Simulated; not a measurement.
# Timings for MgIn26P26: PBE, HSE06 and more

The system is a supercell of composition MgIn26P26. A run at the HSE06 level (53 atoms, 1×1×1 shifted k mesh) needed 25 s, on one NVIDIA H100 GPU and 2 threads of an AMD EPYC 7R13 (Zen 3), building on an earlier run. Every run below took under a minute.

Cell: 53 atoms, edges of 12.533 Å, angles of 60°, 26.27 Å³ per atom. Single points with forces, computed with an electronic-structure code. Settings: no spin polarisation. Each one ran with one NVIDIA H100 GPU and 2 threads of an AMD EPYC 7R13 (Zen 3).

| Method | Basis | k mesh | Gap (eV) | Largest force (eV/Å) | Wall time | Notes |
| --- | --- | --- | --- | --- | --- | --- |
| PBE | PAW (an earlier set), 420 eV | 2×2×2 shifted | 0.76 | 0.026 | 13 s | started from an earlier run; also populations and analysis of states |
| r²SCAN | PAW (an earlier set), 500 eV | 2×2×2 shifted | 0.94 | 0.118 | 8.4 s |  |
| HSE06 | PAW (an earlier set), 420 eV | 1×1×1 shifted | – | 0.339 | 25 s | started from an earlier run; also populations and analysis of states |

No ratio to PBE is drawn for r²SCAN or HSE06, since the runs differ in settings. At one k point in this cell, the results of HSE06 may be off.

Each time is the wall time of a single run on a host shared with other jobs, which makes it rough. Other jobs may have used the GPU too. The program was a development build of December 2026, and later builds may differ in speed. Gaps lie between the cell's highest filled and lowest empty level on the k mesh. Results belong to these settings; their convergence is not shown here.
